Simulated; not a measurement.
# What PBE and B3LYP cost for C7H16

C7H16 (SMILES CCC(C)(C)CC) has 23 atoms, and is taken here as neutral and with spin multiplicity 3, which need not be its ground state. A run at the B3LYP-D4/def2-TZVP level (313 basis functions) finished in 2.9 min, on 4 threads of an Intel Xeon at 2.5 GHz (Skylake/Cascade Lake). Every run below took under five minutes.

Neighbour distances: C–C 1.53 to 1.54 Å, C–H 1.09 Å. Single point with forces, computed with an electronic-structure code. Settings: def2-TZVP (313 functions); unrestricted. B3LYP-D4 took 2.9 min on 4 threads of an Intel Xeon at 2.5 GHz (Skylake/Cascade Lake). Result: energy −276.23116 hartree, dipole 0.31 D.

Another geometry was used too. Neighbour distances: C–C 1.52 to 1.54 Å, C–H 1.09 to 1.10 Å. Single point, run with an electronic-structure code. Settings: 3-21G (95 functions); unrestricted. PBE took 37 s on 1 thread of an Arm Neoverse V2. Result: energy −274.16508 hartree.

The B3LYP-D4/def2-TZVP run was launched with `dft run input.yaml --threads 4 --pin off --max-ram 11264MiB --backend cpu --events-out ev --progress --plain --runs-dir out`.

Each time is the wall time of a single run on a host shared with other jobs, which makes it rough. The program was a development build of December 2026, and later builds may differ in speed. Unless noted, its times include a search for a lower state from other starts. Results belong to these settings; their convergence is not shown here.
